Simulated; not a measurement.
# Pb4Te4 at 3 levels of theory: results, times and hardware

Pb4Te4 has 8 atoms, and is taken here with a charge of +1 and with spin multiplicity 2. A run at the PBE0-D4/def2-SVP level (208 basis functions) finished in 79 s, on 4 threads of an Arm Neoverse V2. Every run below took under five minutes.

Neighbour distances: Pb–Te 3.06 Å. Single points, computed with an electronic-structure code. Settings: def2-SVP (208 functions); unrestricted; no search from other starts; core potential. Each one ran with 4 threads of an Arm Neoverse V2.

| Method | Energy (hartree) | Wall time | Notes |
| --- | --- | --- | --- |
| PBE-D4 | −1843.90699 | 35 s | started from an earlier run |
| PBE0-D4 | −1843.83353 | 79 s |  |
| r²SCAN0-D4 | −1844.19450 | 1.9 min | started from an earlier run |

No ratio to PBE-D4 is drawn for PBE0-D4 or r²SCAN0-D4, because of different settings or a start from an earlier run.

The PBE0-D4 run was launched with `dft run in.yaml --threads 4 --pin off --events-out ev --progress --plain --max-ram 6963MiB`.

Each time is the wall time of a single run on a host shared with other jobs, which makes it rough. The times of the program are those of a development build of December 2026. The results hold for the settings shown, and need not be converged.
